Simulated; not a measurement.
Ga5F: results and run times by method

Ga5F has 6 atoms, and is taken here with a charge of +1 and with spin multiplicity 2. A run at the B3LYP-D4/def2-TZVP level (271 basis functions) took 23 s, on 4 threads of an Arm Neoverse V2, building on an earlier run. Every run below took under a minute.

Neighbour distances: Ga–Ga 2.49 to 2.83 Å, Ga–F 1.95 to 2.20 Å. Single points, computed with an electronic-structure code. Settings: def2-TZVP (271 functions); unrestricted; no search from other starts. Hardware for each run: 4 threads of an Arm Neoverse V2.

Method    Energy (hartree)  Wall time  Notes
PBE-D4    −9722.51156       11 s       started from an earlier run
B3LYP-D4  −9724.29010       23 s       started from an earlier run
PBE0-D4   −9722.67097       31 s

No ratio to PBE-D4 is drawn for B3LYP-D4 or PBE0-D4, because of different settings or a start from an earlier run.

The B3LYP-D4 run was launched with:
    dft run in.yaml --threads 4 --pin off --events-out ev --progress --plain --max-ram 4787MiB

Times are wall-clock times, each measured once on a host shared with other jobs, which makes it rough. The program was a development build of December 2026, and later builds may differ in speed. Results belong to these settings; their convergence is not shown here.
